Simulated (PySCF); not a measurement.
# What BP86 and PBE0 cost for C6H12S

C6H12S (SMILES CSCCC1CC1) has 19 atoms, and is taken here as neutral and with spin multiplicity 1. An NMR calculation at the PBE0/6-31++G** level (202 basis functions) finished in 17 s in PySCF, on 1 thread of an AMD EPYC 9R45 (Zen 5). Every run below took under a minute.

Neighbour distances: C–S 1.82 Å, C–C 1.50 to 1.52 Å, C–H 1.08 to 1.09 Å. NMR calculations, computed with PySCF 2.14.0 (with in-house routines). Settings: density fitting. Each one ran with 1 thread of an AMD EPYC 9R45 (Zen 5).
- BP86 (pcSseg-1, 186 functions): 25 s; mean C shielding 159.6 ppm, mean H shielding 30.41 ppm, HOMO–LUMO gap 5.29 eV
- PBE0 (6-31++G**, 202 functions): 17 s; mean C shielding 177.6 ppm, mean H shielding 30.51 ppm, HOMO–LUMO gap 6.16 eV

No ratio is drawn from the two times, since the runs differ in settings.

Each time is the wall time of a single run on a host shared with other jobs, which makes it rough. Results belong to these settings; their convergence is not shown here.
